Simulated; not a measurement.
# How long does CCSD(T) take for CH10N2OSi2?

CH10N2OSi2 (SMILES CO[SiH2]N(N)[SiH3]) has 16 atoms, and is taken here as neutral and with spin multiplicity 1. A run at the CCSD(T)/def2-SVP level (142 basis functions) needed 13 s, on 2 threads of an Intel Xeon 6975P-C (Granite Rapids). Every run below took under a minute.

Neighbour distances include: Si–O 1.67 Å, Si–N 1.74 to 1.75 Å, C–O 1.41 Å, N–N 1.45 Å. Single points, computed with an electronic-structure code. Each one ran with 2 threads of an Intel Xeon 6975P-C (Granite Rapids).
- MP2 (def2-TZVPP, 348 functions; 14 frozen orbitals): 9.3 s; energy −806.56173 hartree, correlation energy −1.08711 hartree
- CCSD(T) (def2-SVP, 142 functions; 14 frozen orbitals): 13 s; energy −805.95492 hartree, correlation energy −0.96346 hartree

No cost ratio is given, since the runs differ in settings.

Another geometry was used too. Neighbour distances include: Si–O 1.63 Å, Si–N 1.74 Å, C–O 1.40 Å, N–N 1.44 Å. Single point, computed with an electronic-structure code. Settings: def2-SVP (142 functions); no search from other starts. r²SCAN-D4 took 1.8 s on 2 threads of an Intel Xeon 6975P-C (Granite Rapids). Result: energy −807.31804 hartree, HOMO–LUMO gap 6.18 eV.

The CCSD(T)/def2-SVP run was launched with `dft run input.yaml --threads 2 --pin off --max-ram 5220MiB --events-out events.jsonl --progress --plain --runs-dir runs`.

Times are wall-clock times, each measured once on a host shared with other jobs, which makes it rough. The program was a development build of December 2026, and later builds may differ in speed. Unless noted, its times include a search for a lower state from other starts. Results belong to these settings; their convergence is not shown here.
